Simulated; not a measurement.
# CH7InMgSi: results and run times by method

CH7InMgSi has 11 atoms, and is taken here as neutral and with spin multiplicity 1. A run at the r²SCAN-D4/def2-SVP level (111 basis functions) finished in 3.3 s, on 2 threads of an Arm Neoverse V1.

Neighbour distances include: Si–C 1.85 Å, Mg–C 2.16 Å, Si–H 1.48 to 1.53 Å, Mg–H 1.62 Å. No bond of normal length joins CH6MgSi, In and H, which come within 2.24 Å. Single points, computed with an electronic-structure code. Hardware for each run: 2 threads of an Arm Neoverse V1.
- r²SCAN-D4 (def2-SVP, 111 functions; no search from other starts; core potential): 3.3 s; energy −721.77105 hartree
- HF (STO-3G, 57 functions): 0.52 s; energy −6206.92140 hartree

No ratio is drawn from the two times, since the runs differ in settings.

The r²SCAN-D4/def2-SVP run was launched with `dft run input.yaml --threads 2 --pin off --max-ram 4350MiB --events-out events.jsonl --progress --plain --runs-dir runs`.

Times are wall-clock times, each measured once on a shared host, where other jobs can slow it. The times of the program are those of a development build of December 2026. Unless noted, its times include a search for a lower state from other starts. The results hold for the settings shown, and need not be converged.
